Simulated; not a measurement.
# What PBE and B2PLYP cost for C8H7F13O3Si

C8H7F13O3Si has 32 atoms, and is taken here with a charge of −1 and with spin multiplicity 2. A run at the B2PLYP/def2-TZVP level (823 basis functions) finished in 20 s, on one NVIDIA H100 GPU and 2 threads of an AMD EPYC 7R13 (Zen 3), building on an earlier run. Every run below took under a minute.

Neighbour distances include: Si–O 1.67 to 1.68 Å, Si–C 1.89 Å, C–F 1.34 to 1.38 Å, C–C 1.52 to 1.57 Å. Single points, computed with an electronic-structure code. Settings: def2-TZVP (823 functions); unrestricted; no search from other starts; density fitting. Each one ran with one NVIDIA H100 GPU and 2 threads of an AMD EPYC 7R13 (Zen 3).
- PBE-D4 (started from an earlier run): 11 s; energy −2121.20071 hartree
- PBE0-D4: 16 s; energy −2121.20818 hartree
- B2PLYP (29 frozen orbitals; started from an earlier run): 20 s; energy −2121.89979 hartree

No ratio to PBE-D4 is drawn for PBE0-D4 or B2PLYP, because of different settings or a start from an earlier run. The highest filled level lies above zero in at least one run, where the extra charge is then held only by the finite basis.

The B2PLYP run was launched with `dft run in.yaml --threads 2 --pin off --events-out ev --progress --plain --max-ram 32768MiB --backend cuda --devices 0, --max-vram 18GiB`.

Times are wall-clock times, each measured once on a host shared with other jobs, which makes it rough. Other jobs may have used the GPU too. The program was a development build of December 2026, and later builds may differ in speed. The results hold for the settings shown, and need not be converged.
